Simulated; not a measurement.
What HF and r²SCAN cost for SnSi2H2Cl

SnSi2H2Cl (SMILES [SiH2]=[Si]=[Sn+][Cl]) has 6 atoms, and is taken here with a charge of +1 and with spin multiplicity 1. A run at the r²SCAN-D4/def2-SVP level (90 basis functions) needed 3.6 s, on 1 thread of an Arm Neoverse V2. Every run below took under ten seconds.

Neighbour distances: Sn–Cl 2.35 Å, Sn–Si 2.64 Å, Si–Si 2.26 Å, Si–H 1.47 Å. Single points, run with an electronic-structure code. Hardware for each run: 1 thread of an Arm Neoverse V2.

Method     Basis                    Energy (hartree)  HOMO–LUMO gap (eV)  Wall time  Notes
r²SCAN-D4  def2-SVP (90 functions)  −1254.05314       0.90                3.6 s      no search from other starts; core potential
HF         STO-3G (56 functions)    −6990.02062       –                   1.2 s

No ratio is drawn from the two times, since the runs differ in settings.

The r²SCAN-D4/def2-SVP run was launched with:
    dft run input.yaml --threads 1 --pin off --max-ram 2610MiB --events-out events.jsonl --progress --plain --runs-dir runs

Times are wall-clock times, each measured once on a shared host, where other jobs can slow it. The program was a development build of December 2026, and later builds may differ in speed. Unless noted, its times include a search for a lower state from other starts. Results belong to these settings; their convergence is not shown here.
